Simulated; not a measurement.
# The cost of calculations on AlH3ClF

AlH3ClF has 6 atoms, and is taken here as neutral and with spin multiplicity 1. A geometry optimisation at the B3LYP/def2-SVP level (65 basis functions) took 29 s, on 1 thread of an Arm Neoverse N1. Every run below took under a minute.

Neighbour distances at the start: Al–Cl 2.20 Å, Al–H 1.57 Å, F–H 0.93 Å. No bond of normal length joins AlH2Cl and HF, which come within 2.57 Å. Geometry optimisation, run with an electronic-structure code. Settings: def2-SVP (65 functions). B3LYP took 29 s on 1 thread of an Arm Neoverse N1. Result: energy −804.08098 hartree, dipole 1.38 D.

Neighbour distances at the start: Al–Cl 2.20 Å, Al–H 1.57 Å, F–H 0.93 Å. No bond of normal length joins AlH2Cl and HF, which come within 2.57 Å. Geometry optimisation, computed with an electronic-structure code. Settings: def2-SVP (65 functions). r²SCAN took 31 s on 1 thread of an Arm Neoverse V1. Result: energy −803.94412 hartree, dipole 1.41 D.

The B3LYP run was launched with `dft run input.yaml --threads 1 --pin off --max-ram 2048MiB --backend cpu --events-out ev --progress --plain --runs-dir out`.

Each time is the wall time of a single run on a host shared with other jobs, which makes it rough. The program was a development build of December 2026, and later builds may differ in speed. Unless noted, its times include a search for a lower state from other starts. The results hold for the settings shown, and need not be converged.
